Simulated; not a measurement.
# How long does CCSD(T) take for C6H6N2?

C6H6N2 (SMILES C#Cc1c[nH]cc1N) has 14 atoms, and is taken here as neutral and with spin multiplicity 1. A run at the CCSD(T)/def2-SVP level (142 basis functions) finished in 84 s, on 2 threads of an Intel Xeon at 2.5 GHz (Skylake/Cascade Lake). Every run below took under five minutes.

Neighbour distances: C–N 1.35 to 1.38 Å, C–C 1.22 to 1.44 Å, N–H 1.01 Å, C–H 1.07 to 1.09 Å. Single points, computed with an electronic-structure code. Hardware for each run: 2 threads of an Intel Xeon at 2.5 GHz (Skylake/Cascade Lake).
- MP2 (def2-TZVPP, 332 functions; 8 frozen orbitals): 45 s; energy −340.98992 hartree, correlation energy −1.34691 hartree
- CCSD(T) (def2-SVP, 142 functions; 8 frozen orbitals): 84 s; energy −340.45501 hartree, correlation energy −1.19104 hartree

No cost ratio is given, since the runs differ in settings.

Another geometry was used too. Neighbour distances: C–N 1.35 to 1.39 Å, C–C 1.20 to 1.43 Å, N–H 1.01 Å, C–H 1.05 to 1.07 Å. Single point, run with an electronic-structure code. Settings: def2-SVP (142 functions); no search from other starts. r²SCAN-D4 took 6.6 s on 2 threads of an Intel Xeon at 2.5 GHz (Skylake/Cascade Lake). Result: energy −341.22812 hartree, HOMO–LUMO gap 4.18 eV.

The CCSD(T)/def2-SVP run was launched with `dft run input.yaml --threads 2 --pin off --max-ram 5220MiB --events-out events.jsonl --progress --plain --runs-dir runs`.

Times are wall-clock times, each measured once on a shared host, where other jobs can slow it. The times of the program are those of a development build of December 2026. Unless noted, its times include a search for a lower state from other starts. The results hold for the settings shown, and need not be converged.
